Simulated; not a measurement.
# Timings for IrGe2Si4: PBE and r²SCAN

The system is a crystal of composition IrGe2Si4. A run at the r²SCAN level (7 atoms, 12×12×4 k mesh) took 54 s, on 1 thread of an Intel Xeon Platinum 8259CL (Cascade Lake).

Cell: 7 atoms, space group P-3m1, edges of 4.011, 4.011 and 10.232 Å, angles of 90°, 90° and 120°, 20.36 Å³ per atom. Single points with forces and stress, computed with an electronic-structure code. Settings: no spin polarisation. Hardware for each run: 1 thread of an Intel Xeon Platinum 8259CL (Cascade Lake).
- PBE (plane waves to 420 eV with PAW; 6×6×2 mesh): 7.3 s; no gap, pressure −0.2 GPa, largest force 0.116 eV/Å
- r²SCAN (plane waves to 500 eV with PAW; 12×12×4 mesh): 54 s; no gap, pressure −2.5 GPa, largest force 0.156 eV/Å

No ratio is drawn from the two times, since the runs differ in settings.

The r²SCAN run was launched with `dft run input.yaml --threads 1 --pin off --max-ram 2560MiB --backend cpu --events-out ev --progress --plain --runs-dir out`.

Each time is the wall time of a single run on a host shared with other jobs, which makes it rough. The program was a development build of December 2026, and later builds may differ in speed. The results hold for the settings shown, and need not be converged.
